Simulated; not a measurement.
# BH3SOClF: results and run times by method

BH3SOClF has 8 atoms, and is taken here as neutral and with spin multiplicity 1. A geometry optimisation at the PBE0-D4/def2-SVP level (93 basis functions) needed 33 s, on 2 threads of an Arm Neoverse V1.

Neighbour distances at the start include: B–S 1.87 Å, B–F 1.33 Å, B–O 1.34 Å, Cl–H 1.34 Å. No bond of normal length joins BH2SOF and HCl, which come within 2.60 Å. Geometry optimisation, run with an electronic-structure code. Settings: def2-SVP (93 functions). PBE0-D4 took 33 s on 2 threads of an Arm Neoverse V1. Result: energy −1059.34763 hartree, dipole 1.84 D.

Neighbour distances at the start include: B–S 1.87 Å, B–F 1.34 Å, B–O 1.35 Å, Cl–H 1.34 Å. No bond of normal length joins BH2SOF and HCl, which come within 2.59 Å. Geometry optimisation, run with an electronic-structure code. Settings: def2-SVP (93 functions). PBE took 18 s on 2 threads of an Arm Neoverse V1. Result: energy −1059.26321 hartree, dipole 2.04 D.

The PBE0-D4 run was launched with `dft run input.yaml --threads 2 --pin off --max-ram 3072MiB --backend cpu --events-out ev --progress --plain --runs-dir out`.

Each time is the wall time of a single run on a host shared with other jobs, which makes it rough. The times of the program are those of a development build of December 2026. Unless noted, its times include a search for a lower state from other starts. The results hold for the settings shown, and need not be converged.
